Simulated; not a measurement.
C2H7BO2S at 8 levels of theory: results, times and hardware

C2H7BO2S (SMILES CB(O)SCO) has 13 atoms, and is taken here as neutral and with spin multiplicity 1. A run at the CCSD(T)/def2-TZVPP level (295 basis functions) finished in 9.5 s, on one NVIDIA H100 GPU and 2 threads of an AMD EPYC 7R13 (Zen 3). Every run below took under a minute.

Neighbour distances include: C–S 1.82 Å, B–S 1.82 Å, C–O 1.39 Å, B–O 1.36 Å. Single points, computed with an electronic-structure code. Each run used one NVIDIA H100 GPU and 2 threads of an AMD EPYC 7R13 (Zen 3).

Method     Basis                       Energy (hartree)  Correlation energy (hartree)  HOMO–LUMO gap (eV)  Dipole (D)  Wall time  Notes
PBE-D4     def2-TZVPP (295 functions)  −653.64887        –                             5.49                0.83        7.5 s      also forces
r²SCAN-D4  def2-TZVPP (295 functions)  −653.95749        –                             6.11                0.91        8.5 s      also forces
B3LYP-D4   def2-TZVPP (295 functions)  −654.16248        –                             7.27                0.88        11 s       also forces
PBE0-D4    def2-TZVPP (295 functions)  −653.69792        –                             7.72                –           6.0 s
ωB97X-V    def2-TZVPP (295 functions)  −653.98063        –                             12.14               –           6.0 s
B2PLYP     def2-TZVPP (295 functions)  −653.79473        –                             –                   –           10 s       10 frozen orbitals
MP2        def2-QZVPP (565 functions)  −653.16470        −1.18829                      –                   –           9.0 s      10 frozen orbitals
CCSD(T)    def2-TZVPP (295 functions)  −653.14927        −1.19597                      –                   –           9.5 s      10 frozen orbitals

No ratio to PBE-D4/def2-TZVPP is drawn for the higher levels, because of different settings or a GPU on a shared host.

The CCSD(T)/def2-TZVPP run was launched with:
    dft run in.yaml --threads 2 --pin off --events-out ev --progress --plain --max-ram 32768MiB --backend cuda --devices 0, --max-vram 18GiB

Times are wall-clock times, each measured once on a shared host, where other jobs can slow it. Other jobs may have used the GPU too. The program was a development build of December 2026, and later builds may differ in speed. Unless noted, its times include a search for a lower state from other starts. The results hold for the settings shown, and need not be converged.
